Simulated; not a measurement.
# What HF and r²SCAN cost for C4H10O2S

C4H10O2S (SMILES COC(C)S(C)=O) has 17 atoms, and is taken here as neutral and with spin multiplicity 1. A run at the r²SCAN-D4/def2-SVP level (152 basis functions) finished in 1.9 s, on 4 threads of an Arm Neoverse V2.

Neighbour distances include: S–O 1.47 Å, C–S 1.84 to 1.88 Å, C–O 1.40 to 1.41 Å, C–C 1.52 Å. Single points, computed with an electronic-structure code. Hardware for each run: 4 threads of an Arm Neoverse V2.
- r²SCAN-D4 (def2-SVP, 152 functions; no search from other starts): 1.9 s; energy −706.45849 hartree
- HF (STO-3G, 49 functions): 0.18 s; energy −696.13576 hartree

No ratio is drawn from the two times, since the runs differ in settings.

The r²SCAN-D4/def2-SVP run was launched with `dft run input.yaml --threads 4 --pin off --max-ram 7830MiB --events-out events.jsonl --progress --plain --runs-dir runs`.

Each time is the wall time of a single run on a shared host, where other jobs can slow it. The program was a development build of December 2026, and later builds may differ in speed. Unless noted, its times include a search for a lower state from other starts. Results belong to these settings; their convergence is not shown here.
